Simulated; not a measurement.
# What PBE and PBE0 cost for InPH3F3

InPH3F3 has 8 atoms, and is taken here with a charge of +1 and with spin multiplicity 2. A run at the PBE0-D4/def2-TZVP level (198 basis functions) needed 13 s, on 4 threads of an AMD EPYC 7R43 (Zen 3), building on an earlier run. Every run below took under a minute.

Neighbour distances: In–P 2.74 Å, In–F 1.96 Å, P–H 1.42 Å. Single points, run with an electronic-structure code. Settings: def2-TZVP (198 functions); unrestricted; no search from other starts; core potential; started from an earlier run. Hardware for each run: 4 threads of an AMD EPYC 7R43 (Zen 3).

| Method | Energy (hartree) | Wall time |
| --- | --- | --- |
| PBE-D4 | −832.21679 | 7.0 s |
| r²SCAN-D4 | −832.56971 | 15 s |
| PBE0-D4 | −832.21214 | 13 s |

No ratio to PBE-D4 is drawn for r²SCAN-D4 or PBE0-D4, because of a start from an earlier run.

The PBE0-D4 run was launched with `dft run in.yaml --threads 4 --pin off --events-out ev --progress --plain --max-ram 3916MiB`.

Times are wall-clock times, each measured once on a shared host, where other jobs can slow it. The program was a development build of December 2026, and later builds may differ in speed. The results hold for the settings shown, and need not be converged.
